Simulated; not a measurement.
CH6FSi3: results and run times by method

CH6FSi3 (SMILES F[Si]1[SiH2]C[SiH2]1) has 11 atoms, and is taken here as neutral and with spin multiplicity 2. A run at the RPA@PBE/def2-QZVP level (504 basis functions) took 35 s, on 4 threads of an Intel Xeon 6975P-C (Granite Rapids).

Neighbour distances include: Si–Si 2.34 Å, Si–F 1.66 Å, Si–C 1.93 Å, Si–H 1.47 Å. Single points, computed with an electronic-structure code. Settings: unrestricted.

Method   Basis                        Energy (hartree)  Correlation energy (hartree)  Dipole (D)  Wall time  Hardware                                                 Notes
PBE0     aug-cc-pVTZ (380 functions)  −1009.61852       –                             1.62        3.1 min    4 threads, Intel Xeon at 2.5 GHz (Skylake/Cascade Lake)  also forces
MP2      cc-pVQZ (467 functions)      −1008.53827       −0.82202                      –           32 s       4 threads, Arm Neoverse V2                               17 frozen orbitals
RPA@PBE  def2-QZVP (504 functions)    −1009.07976       −1.44256                      –           35 s       4 threads, Intel Xeon 6975P-C (Granite Rapids)           17 frozen orbitals

No ratio to PBE0/aug-cc-pVTZ is drawn for MP2/cc-pVQZ or RPA@PBE/def2-QZVP, since the runs differ in hardware and settings.

The RPA@PBE/def2-QZVP run was launched with:
    dft run input.yaml --threads 4 --pin off --max-ram 10800MiB --backend cpu --events-out ev --progress --plain --runs-dir out

Times are wall-clock times, each measured once on a shared host, where other jobs can slow it. The times of the program are those of a development build of December 2026. Unless noted, its times include a search for a lower state from other starts. Results belong to these settings; their convergence is not shown here.
